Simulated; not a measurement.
# Ag2Te4: results and run times by method

Ag2Te4 has 6 atoms, and is taken here as neutral and with spin multiplicity 1. A run at the RPA@PBE/def2-TZVP level (280 basis functions) took 30 s, on 4 threads of an Arm Neoverse V2, building on an earlier run. Every run below took under a minute.

Neighbour distances: Te–Te 2.74 to 2.79 Å, Ag–Te 2.79 to 3.34 Å, Ag–Ag 2.86 Å. Single points, run with an electronic-structure code. Settings: def2-TZVP (280 functions); no search from other starts; core potential; started from an earlier run. Each one ran with 4 threads of an Arm Neoverse V2.

| Method | Energy (hartree) | Correlation energy (hartree) | HOMO–LUMO gap (eV) | Dipole (D) | Wall time | Notes |
| --- | --- | --- | --- | --- | --- | --- |
| PBE-D4 | −1366.33702 | – | 1.57 | 1.06 | 8.5 s | also forces |
| r²SCAN-D4 | −1366.83317 | – | 1.83 | – | 15 s |  |
| PBE0-D4 | −1366.36056 | – | 3.13 | – | 15 s |  |
| r²SCAN0-D4 | −1366.63985 | – | 3.28 | – | 23 s |  |
| ωB97M-V | −1366.06397 | – | 6.71 | – | 42 s |  |
| B2PLYP | −1365.30216 | – | – | – | 26 s | 16 frozen orbitals |
| MP2 | −1363.25706 | −2.82146 | – | – | 18 s | 16 frozen orbitals |
| RPA@PBE | −1363.87423 | −3.55885 | – | – | 30 s | 16 frozen orbitals |

No ratio to PBE-D4 is drawn for the higher levels, since the runs differ in settings.

The RPA@PBE run was launched with `dft run in.yaml --threads 4 --pin off --events-out ev --progress --plain --max-ram 4787MiB`.

Each time is the wall time of a single run on a host shared with other jobs, which makes it rough. The times of the program are those of a development build of December 2026. The results hold for the settings shown, and need not be converged.
